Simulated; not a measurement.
# How long does CCSD(T) take for CH5AlINSi?

CH5AlINSi has 10 atoms, and is taken here as neutral and with spin multiplicity 1. A run at the CCSD(T)/def2-TZVPP level (266 basis functions) needed 3.3 min, on 4 threads of an AMD EPYC 7B13 (Zen 3). Every run below took under five minutes.

Neighbour distances include: Al–I 2.46 Å, Al–Si 2.56 Å, Si–N 1.75 Å, Al–N 1.78 Å. Single points, computed with an electronic-structure code. Settings: core potential. Each one ran with 4 threads of an AMD EPYC 7B13 (Zen 3).

| Method | Basis | Energy (hartree) | Correlation energy (hartree) | HOMO–LUMO gap (eV) | Dipole (D) | Wall time | Notes |
| --- | --- | --- | --- | --- | --- | --- | --- |
| LDA | def2-TZVPP (266 functions) | −922.22861 | – | 4.78 | – | 1.4 s |  |
| revPBE-D4 | def2-TZVPP (266 functions) | −925.60011 | – | 4.93 | – | 2.1 s |  |
| B97M-V | def2-TZVPP (266 functions) | −925.52879 | – | 5.44 | – | 8.5 s |  |
| r²SCAN-D4 | def2-TZVPP (266 functions) | −925.69693 | – | 5.52 | 0.40 | 4.9 s | also forces |
| HSE06-D4 | def2-TZVPP (266 functions) | −925.33670 | – | 6.16 | – | 3.9 s |  |
| PBE0-D4 | def2-TZVPP (266 functions) | −925.35642 | – | 6.92 | – | 3.6 s |  |
| r²SCANh-D4 | def2-TZVPP (266 functions) | −925.67957 | – | 6.25 | – | 5.5 s |  |
| PBE-QIDH | def2-TZVPP (266 functions) | −925.01279 | – | – | – | 6.0 s | 16 frozen orbitals |
| MP2 | def2-QZVPP (486 functions) | −924.23141 | −1.27937 | – | – | 19 s | 16 frozen orbitals |
| RPA@PBE | def2-TZVPP (266 functions) | −924.44871 | −1.57827 | – | – | 6.5 s | 16 frozen orbitals |
| CCSD(T) | def2-TZVPP (266 functions) | −924.03741 | −1.10684 | – | – | 3.3 min | 16 frozen orbitals |

On like hardware and at like settings, PBE-QIDH/def2-TZVPP took about 4.5 times as long as LDA/def2-TZVPP, RPA@PBE/def2-TZVPP about 4.8 times and CCSD(T)/def2-TZVPP about 150 times. No ratio to LDA/def2-TZVPP is drawn for r²SCAN-D4/def2-TZVPP or MP2/def2-QZVPP, since the runs differ in settings.

The CCSD(T)/def2-TZVPP run was launched with `dft run in.yaml --threads 4 --pin off --events-out ev --progress --plain --max-ram 10444MiB`.

Times are wall-clock times, each measured once on a host shared with other jobs, which makes it rough. The program was a development build of December 2026, and later builds may differ in speed. Unless noted, its times include a search for a lower state from other starts. The results hold for the settings shown, and need not be converged.
